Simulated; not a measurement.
Timings for C2H2Ga: PBE0 and CCSD(T)

C2H2Ga (SMILES [C-]#[C][GaH2]) has 5 atoms, and is taken here with a charge of −1 and with spin multiplicity 1. A run at the CCSD(T)/def2-TZVPPD level (162 basis functions) took 32 s, on 2 threads of an Arm Neoverse V1.

Neighbour distances: Ga–C 1.86 Å, C–C 1.26 Å, Ga–H 1.60 Å. Single points, computed with an electronic-structure code. Each one ran with 2 threads of an Arm Neoverse V1.

Method   Basis                        Energy (hartree)  Correlation energy (hartree)  HOMO–LUMO gap (eV)  Wall time  Notes
PBE0     def2-TZVPD (146 functions)   −2001.85933       –                             4.30                2.7 s      also forces
CCSD(T)  def2-TZVPPD (162 functions)  −2000.66160       −0.57836                      –                   32 s       11 frozen orbitals

No ratio is drawn from the two times, since the runs differ in settings.

The CCSD(T)/def2-TZVPPD run was launched with:
    dft run input.yaml --threads 2 --pin off --max-ram 4350MiB --events-out events.jsonl --progress --plain --runs-dir runs

Each time is the wall time of a single run on a shared host, where other jobs can slow it. The program was a development build of December 2026, and later builds may differ in speed. Unless noted, its times include a search for a lower state from other starts. The results hold for the settings shown, and need not be converged.
